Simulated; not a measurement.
C2H5F2N at 11 levels of theory: results, times and hardware

C2H5F2N (SMILES CC(N)(F)F) has 10 atoms, and is taken here as neutral and with spin multiplicity 1. A run at the CCSD(T)/def2-TZVPP level (225 basis functions) finished in 25 s, on 4 threads of an Intel Xeon 6975P-C (Granite Rapids).

Neighbour distances include: C–F 1.36 to 1.39 Å, C–N 1.40 Å, C–C 1.50 Å, N–H 1.01 Å. Single points, computed with an electronic-structure code. Each one ran with 4 threads of an Intel Xeon 6975P-C (Granite Rapids).

Method        Basis                       Energy (hartree)  Correlation energy (hartree)  HOMO–LUMO gap (eV)  Dipole (D)  Wall time  Notes
LDA           def2-TZVPP (225 functions)  −331.37806        –                             6.80                –           0.55 s
revPBE-D4     def2-TZVPP (225 functions)  −333.73201        –                             6.73                –           0.75 s
B97M-V        def2-TZVPP (225 functions)  −333.74378        –                             7.48                –           2.5 s
r²SCAN-D4     def2-TZVPP (225 functions)  −333.66695        –                             7.95                2.15        1.5 s      also forces
CAM-B3LYP-D4  def2-TZVPP (225 functions)  −333.72000        –                             11.43               –           1.2 s
HSE06-D4      def2-TZVPP (225 functions)  −333.46562        –                             8.42                –           1.2 s
PBE0-D4       def2-TZVPP (225 functions)  −333.48145        –                             9.20                –           1.1 s
B2PLYP        def2-TZVPP (225 functions)  −333.60199        –                             –                   –           1.9 s      5 frozen orbitals
MP2           def2-QZVPP (435 functions)  −333.28822        −1.13673                      –                   –           9.0 s      5 frozen orbitals
RPA@PBE       def2-TZVPP (225 functions)  −333.71473        −1.63541                      –                   –           2.1 s      5 frozen orbitals
CCSD(T)       def2-TZVPP (225 functions)  −333.24923        −1.11252                      –                   –           25 s       5 frozen orbitals

On like hardware and at like settings, B2PLYP/def2-TZVPP took about 0.80 times as long as B97M-V/def2-TZVPP, RPA@PBE/def2-TZVPP about 0.86 times and CCSD(T)/def2-TZVPP about 10 times. A ratio under one can come from fewer iterations or a quieter host. No ratio to B97M-V/def2-TZVPP is drawn for MP2/def2-QZVPP, since the runs differ in settings.

The CCSD(T)/def2-TZVPP run was launched with:
    dft run in.yaml --threads 4 --pin off --events-out ev --progress --plain --max-ram 10444MiB

Each time is the wall time of a single run on a shared host, where other jobs can slow it. The times of the program are those of a development build of December 2026. Unless noted, its times include a search for a lower state from other starts. Results belong to these settings; their convergence is not shown here.
